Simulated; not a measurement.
The cost of calculations on SnSi2NH6Cl

SnSi2NH6Cl (SMILES [SiH3]N[SiH2][Sn][Cl]) has 11 atoms, and is taken here as neutral and with spin multiplicity 1. A run at the r²SCAN-D4/def2-SVP level (124 basis functions) needed 2.2 s, on 2 threads of a virtual AMD Turin (Zen 5). Every run below took under ten seconds.

Neighbour distances include: Sn–Cl 2.37 Å, Sn–Si 2.65 Å, Si–N 1.72 to 1.77 Å, Si–H 1.46 to 1.49 Å. Single points, computed with an electronic-structure code. Each one ran with 2 threads of a virtual AMD Turin (Zen 5).

Method     Basis                     Energy (hartree)  HOMO–LUMO gap (eV)  Wall time  Notes
r²SCAN-D4  def2-SVP (124 functions)  −1311.51662       1.77                2.2 s      no search from other starts; core potential
HF         STO-3G (65 functions)     −7046.40588       –                   1.1 s

No cost ratio is given, since the runs differ in settings.

The r²SCAN-D4/def2-SVP run was launched with:
    dft run input.yaml --threads 2 --pin off --max-ram 5220MiB --events-out events.jsonl --progress --plain --runs-dir runs

Each time is the wall time of a single run on a host shared with other jobs, which makes it rough. The times of the program are those of a development build of December 2026. Unless noted, its times include a search for a lower state from other starts. Results belong to these settings; their convergence is not shown here.
